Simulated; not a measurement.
# The cost of calculations on W6Si4

W6Si4 has 10 atoms, and is taken here as neutral and with spin multiplicity 1. A run at the PBE0-D4/def2-TZVP level (388 basis functions) needed 62 s, on 4 threads of an Arm Neoverse V2, building on an earlier run. Every run below took under five minutes.

Neighbour distances: W–W 2.38 to 3.94 Å, W–Si 2.32 to 2.64 Å, Si–Si 2.41 Å. Single points, run with an electronic-structure code. Settings: def2-TZVP (388 functions); no search from other starts; core potential; started from an earlier run. Hardware for each run: 4 threads of an Arm Neoverse V2.

| Method | Energy (hartree) | HOMO–LUMO gap (eV) | Dipole (D) | Wall time | Notes |
| --- | --- | --- | --- | --- | --- |
| PBE-D4 | −1560.38725 | 0.21 | 3.41 | 25 s | also forces |
| r²SCAN-D4 | −1560.70980 | 0.35 | – | 53 s |  |
| PBE0-D4 | −1560.05026 | 1.44 | – | 62 s |  |

No ratio to PBE-D4 is drawn for r²SCAN-D4 or PBE0-D4, since the runs differ in settings.

The PBE0-D4 run was launched with `dft run in.yaml --threads 4 --pin off --events-out ev --progress --plain --max-ram 6963MiB`.

Each time is the wall time of a single run on a host shared with other jobs, which makes it rough. The program was a development build of December 2026, and later builds may differ in speed. The results hold for the settings shown, and need not be converged.
